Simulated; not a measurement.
How long does HSE06 take for HfGe3O8?

The system is a crystal of composition HfGe3O8. A run at the HSE06 level (12 atoms, 4×2×4 k mesh) needed 56 s, on one NVIDIA H100 GPU and 2 threads of an AMD EPYC 7R13 (Zen 3). Every run below took under five minutes.

Cell: 12 atoms, space group Pmm2, edges of 3.559, 6.175 and 5.695 Å, angles of 90°, 10.43 Å³ per atom. Single points with forces, stress and bands on a path, run with an electronic-structure code. Settings: no spin polarisation. Each run used one NVIDIA H100 GPU and 2 threads of an AMD EPYC 7R13 (Zen 3).

Method  Basis        k mesh  Gap (eV)  Pressure (GPa)  Largest force (eV/Å)  Wall time
PBE     PAW, 420 eV  8×4×4   1.91      8.6             0.552                 8.3 s
r²SCAN  PAW, 500 eV  8×4×4   2.50      0.0             0.002                 17 s
HSE06   PAW, 420 eV  4×2×4   3.59      −1.0            0.251                 56 s
PBE0    PAW, 420 eV  4×2×4   4.32      −1.0            0.250                 74 s

No ratio to PBE is drawn for r²SCAN, HSE06 or PBE0, since the runs differ in settings.

Starting cell: 12 atoms, space group Pmm2, edges of 3.704, 6.073 and 6.335 Å, angles of 90°, 11.87 Å³ per atom. Relaxations of cell and atoms, computed with an electronic-structure code. Settings: a 6×4×4 k mesh; no spin polarisation. Each one ran with one NVIDIA H100 GPU and 2 threads of an AMD EPYC 7R13 (Zen 3).

Method  Basis        Relaxed volume (Å³/atom)  Gap (eV)  Wall time
PBEsol  PAW, 420 eV  10.42                     1.70      63 s
r²SCAN  PAW, 500 eV  10.43                     2.49      92 s

No ratio is drawn from the two times, since the runs differ in settings.

Times are wall-clock times, each measured once on a shared host, where other jobs can slow it. Other jobs may have used the GPU too. The program was a development build of December 2026, and later builds may differ in speed. Gaps are read on the k mesh, which can miss the band edges. The results hold for the settings shown, and need not be converged.
